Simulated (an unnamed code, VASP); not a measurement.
# Ca2Si: results and run times by method

The system is a crystal of composition Ca2Si. A relaxation of cell and atoms at the r²SCAN+rVV10 level (9 atoms, 6×4×4 k mesh) needed 2.9 h in VASP, with 1 MPI rank on an Intel Xeon (Emerald Rapids).

Starting cell: 9 atoms, space group P-62m, edges of 4.587, 7.806 and 7.806 Å, angles of 60°, 90° and 90°, 26.90 Å³ per atom. Relaxation of cell and atoms, computed with VASP 6.6.1. Settings: plane waves to 550 eV with PAW (Ca_sv, Si); a 6×4×4 k mesh; no spin polarisation. r²SCAN+rVV10 took 2.9 h with 1 MPI rank on an Intel Xeon (Emerald Rapids). Result: relaxed volume 27.59 Å³/atom, gap 0.12 eV.

The time of r²SCAN+rVV10 includes a first relaxation with PBE, which took 38 min.

Starting cell: 9 atoms, edges of 4.870, 8.094 and 8.094 Å, angles of 60.1°, 90° and 90°, 30.72 Å³ per atom. Relaxation of cell and atoms, computed with the unnamed code. Further output: fields on a grid. Settings: plane waves to 420 eV with PAW; a 4×4×4 k mesh; no spin polarisation. PBEsol result: relaxed volume 26.90 Å³/atom, gap 0.06 eV.

Each step of the r²SCAN+rVV10 run was launched with `mpirun -np 1 vasp_std > vasp.out`.

Each time is the wall time of a single run on a host shared with other jobs, which makes it rough. Gaps are read on the k mesh, which can miss the band edges. The results hold for the settings shown, and need not be converged.
